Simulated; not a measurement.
# NaSiH3SO: results and run times by method

NaSiH3SO has 7 atoms, and is taken here as neutral and with spin multiplicity 1. A run at the r²SCAN-D4/def2-SVP level (80 basis functions) finished in 1.7 s, on 2 threads of an Arm Neoverse V1.

Neighbour distances include: Si–S 1.98 Å, Na–S 3.20 Å, Na–Si 3.46 Å, Si–O 1.61 Å. Single points, run with an electronic-structure code. Each one ran with 2 threads of an Arm Neoverse V1.

| Method | Basis | Energy (hartree) | Wall time | Notes |
| --- | --- | --- | --- | --- |
| r²SCAN-D4 | def2-SVP (80 functions) | −926.55613 | 1.7 s | no search from other starts |
| HF | STO-3G (35 functions) | −914.07292 | 0.14 s |  |

No cost ratio is given, since the runs differ in settings.

The r²SCAN-D4/def2-SVP run was launched with `dft run input.yaml --threads 2 --pin off --max-ram 4350MiB --events-out events.jsonl --progress --plain --runs-dir runs`.

Times are wall-clock times, each measured once on a shared host, where other jobs can slow it. The times of the program are those of a development build of December 2026. Unless noted, its times include a search for a lower state from other starts. The results hold for the settings shown, and need not be converged.
